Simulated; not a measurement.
# C3H6BNOSi at 3 levels of theory: results, times and hardware

C3H6BNOSi (SMILES Bc1ncoc1[SiH3]) has 13 atoms, and is taken here as neutral and with spin multiplicity 1. A run at the CCSD(T)/def2-SVP level (132 basis functions) took 14 s, on 2 threads of an Intel Xeon 6975P-C (Granite Rapids). Every run below took under a minute.

Neighbour distances include: Si–C 1.88 Å, C–O 1.36 to 1.37 Å, C–N 1.29 to 1.40 Å, C–C 1.39 Å. Single points, run with an electronic-structure code. Each one ran with 2 threads of an Intel Xeon 6975P-C (Granite Rapids).
- MP2 (def2-TZVPP, 312 functions; 11 frozen orbitals): 11 s; energy −561.21990 hartree, correlation energy −1.11749 hartree
- CCSD(T) (def2-SVP, 132 functions; 11 frozen orbitals): 14 s; energy −560.68503 hartree, correlation energy −0.99570 hartree

No ratio is drawn from the two times, since the runs differ in settings.

Another geometry was used too. Neighbour distances include: Si–C 1.88 Å, C–O 1.34 to 1.35 Å, C–N 1.28 to 1.38 Å, C–C 1.39 Å. Single point, run with an electronic-structure code. Settings: def2-SVP (132 functions); no search from other starts. r²SCAN-D4 took 1.8 s on 2 threads of an Intel Xeon 6975P-C (Granite Rapids). Result: energy −561.72903 hartree, HOMO–LUMO gap 4.04 eV.

The CCSD(T)/def2-SVP run was launched with `dft run input.yaml --threads 2 --pin off --max-ram 5220MiB --events-out events.jsonl --progress --plain --runs-dir runs`.

Each time is the wall time of a single run on a host shared with other jobs, which makes it rough. The program was a development build of December 2026, and later builds may differ in speed. Unless noted, its times include a search for a lower state from other starts. The results hold for the settings shown, and need not be converged.
